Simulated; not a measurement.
# Timings for Si2H3OF: PBE, CCSD(T) and more

Si2H3OF has 7 atoms, and is taken here as neutral and with spin multiplicity 1. A run at the CCSD(T)/def2-TZVPP level (188 basis functions) took 47 s, on 2 threads of an Arm Neoverse V2. Every run below took under a minute.

Neighbour distances include: Si–Si 2.45 Å, Si–F 1.61 Å, Si–O 1.66 Å, Si–H 1.50 Å. Single points, run with an electronic-structure code. Settings: def2-TZVPP (188 functions). Each one ran with 2 threads of an Arm Neoverse V2.
- PBE-D4: 2.0 s; energy −755.53438 hartree
- r²SCAN-D4: 3.7 s; energy −755.86820 hartree
- B3LYP-D4: 2.4 s; energy −756.05628 hartree
- PBE0-D4: 2.6 s; energy −755.58419 hartree, HOMO–LUMO gap 3.68 eV
- ωB97M-V: 8.5 s; energy −755.91653 hartree
- CCSD(T) (12 frozen orbitals): 47 s; energy −754.83306 hartree, correlation energy −0.76741 hartree

At the same numerical settings on the same kind of machine, r²SCAN-D4 took about 1.8 times as long as PBE-D4, ωB97M-V about 4.3 times and CCSD(T) about 23 times.

The CCSD(T) run was launched with `dft run in.yaml --threads 2 --pin off --events-out ev --progress --plain --max-ram 4352MiB`.

Times are wall-clock times, each measured once on a host shared with other jobs, which makes it rough. The times of the program are those of a development build of December 2026. Unless noted, its times include a search for a lower state from other starts. Results belong to these settings; their convergence is not shown here.
